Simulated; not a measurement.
# Timings for CH8NSbSi: CAM-B3LYP and ωB97M-V

CH8NSbSi (SMILES C[SiH2][NH][SbH2]) has 12 atoms, and is taken here as neutral and with spin multiplicity 3, which need not be its ground state. A run at the ωB97M-V/def2-SVP level (112 basis functions) finished in 2.6 min, on 4 threads of an Arm Neoverse V1. Every run below took under five minutes.

Neighbour distances include: Sb–N 2.02 Å, Si–N 1.72 Å, Si–C 1.87 Å, Sb–H 1.72 Å. Single points, run with an electronic-structure code. Each run used 4 threads of an Arm Neoverse V1.
- CAM-B3LYP (x2c-TZVPPall, 276 functions; restricted open-shell): 63 s; energy −6868.91621 hartree
- ωB97M-V (def2-SVP, 112 functions; unrestricted; core potential): 2.6 min; energy −626.94657 hartree

No cost ratio is given, since the runs differ in settings.

The ωB97M-V/def2-SVP run was launched with `dft run in.yaml --threads 4 --pin off --events-out ev --progress --plain --max-ram 10444MiB`.

Each time is the wall time of a single run on a shared host, where other jobs can slow it. The program was a development build of December 2026, and later builds may differ in speed. Unless noted, its times include a search for a lower state from other starts. The results hold for the settings shown, and need not be converged.
